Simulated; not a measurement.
# What r²SCAN and CCSD(T) cost for C4H4ClN3

C4H4ClN3 (SMILES Cc1ncnc(Cl)n1) has 12 atoms, and is taken here as neutral and with spin multiplicity 1. A run at the CCSD(T)/def2-SVP level (136 basis functions) needed 24 s, on 4 threads of an Arm Neoverse V1. Every run below took under a minute.

Neighbour distances: C–Cl 1.74 Å, C–N 1.32 to 1.34 Å, C–C 1.50 Å, C–H 1.10 Å. Single points, run with an electronic-structure code. Each one ran with 4 threads of an Arm Neoverse V1.
- MP2 (def2-TZVPP, 315 functions; 12 frozen orbitals): 7.8 s; energy −778.18123 hartree, correlation energy −1.39755 hartree
- CCSD(T) (def2-SVP, 136 functions; 12 frozen orbitals): 24 s; energy −777.47528 hartree, correlation energy −1.21230 hartree

No cost ratio is given, since the runs differ in settings.

Another geometry was used too. Neighbour distances: C–Cl 1.70 Å, C–N 1.32 to 1.33 Å, C–C 1.48 Å, C–H 1.08 to 1.09 Å. Single point, run with an electronic-structure code. Settings: def2-SVP (136 functions); no search from other starts. r²SCAN-D4 took 1.8 s on 4 threads of an Arm Neoverse V1. Result: energy −778.70552 hartree.

The CCSD(T)/def2-SVP run was launched with `dft run input.yaml --threads 4 --pin off --max-ram 7830MiB --events-out events.jsonl --progress --plain --runs-dir runs`.

Times are wall-clock times, each measured once on a shared host, where other jobs can slow it. The times of the program are those of a development build of December 2026. Unless noted, its times include a search for a lower state from other starts. Results belong to these settings; their convergence is not shown here.
